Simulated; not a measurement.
Timings for Li4H3O3Cl: PBE and r²SCAN

The system is a periodic cell of composition Li4H3O3Cl. A run at the r²SCAN level (22 atoms, 4×3×4 k mesh) finished in 67 s, on 1 thread of an Arm Neoverse V1. Every run below took under five minutes.

Cell: 22 atoms, space group P2_1/m, edges of 5.512, 7.552 and 6.338 Å, angles of 90°, 94.4° and 90°, 11.96 Å³ per atom. Single points with forces, stress, populations and field gradients, run with an electronic-structure code. Settings: a 4×3×4 k mesh; no spin polarisation. Each one ran with 1 thread of an Arm Neoverse V1.

Method  Basis        Gap (eV)  Pressure (GPa)  Largest force (eV/Å)  Wall time  Notes
PBE     PAW, 420 eV  4.53      −1.0            0.156                 34 s       also fields on a grid
r²SCAN  PAW, 500 eV  5.08      −2.7            0.527                 67 s

No cost ratio is given, since the runs differ in settings.

The r²SCAN run was launched with:
    dft run input.yaml --threads 1 --pin off --max-ram 2560MiB --backend cpu --events-out ev --progress --plain --runs-dir out

Times are wall-clock times, each measured once on a shared host, where other jobs can slow it. The program was a development build of December 2026, and later builds may differ in speed. Gaps are read on the k mesh, which can miss the band edges. The results hold for the settings shown, and need not be converged.
